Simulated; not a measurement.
GeSi2HF: results and run times by method

GeSi2HF (SMILES F[Si]1=[Ge][SiH+]1) has 5 atoms, and is taken here with a charge of +1 and with spin multiplicity 2. A run at the CCSD(T)/def2-SVP level (87 basis functions) finished in 16 s, on 2 threads of an Intel Xeon at 2.7 GHz. Every run below took under a minute.

Neighbour distances: Ge–Si 2.30 to 2.34 Å, Si–Si 2.22 Å, Si–F 1.59 Å, Si–H 1.49 Å. Single points, run with an electronic-structure code. Settings: unrestricted. Each one ran with 2 threads of an Intel Xeon at 2.7 GHz.

Method   Basis                       Energy (hartree)  Correlation energy (hartree)  Wall time  Notes
PBE0     def2-TZVPD (189 functions)  −2755.61217       –                             12 s       also forces
MP2      def2-TZVPP (177 functions)  −2753.71327       −0.67276                      20 s       20 frozen orbitals
CCSD(T)  def2-SVP (87 functions)     −2753.02868       −0.59538                      16 s       20 frozen orbitals

No ratio to PBE0/def2-TZVPD is drawn for MP2/def2-TZVPP or CCSD(T)/def2-SVP, since the runs differ in settings.

Another geometry was used too. Neighbour distances: Ge–Si 2.38 Å, Si–Si 2.39 Å, Si–F 1.61 Å, Si–H 1.49 Å. Single point, computed with an electronic-structure code. Settings: def2-SVP (87 functions); unrestricted; no search from other starts. r²SCAN-D4 took 2.9 s on 2 threads of an Intel Xeon at 2.7 GHz. Result: energy −2755.50509 hartree.

The CCSD(T)/def2-SVP run was launched with:
    dft run input.yaml --threads 2 --pin off --max-ram 4350MiB --events-out events.jsonl --progress --plain --runs-dir runs

Times are wall-clock times, each measured once on a host shared with other jobs, which makes it rough. The times of the program are those of a development build of December 2026. Unless noted, its times include a search for a lower state from other starts. The results hold for the settings shown, and need not be converged.
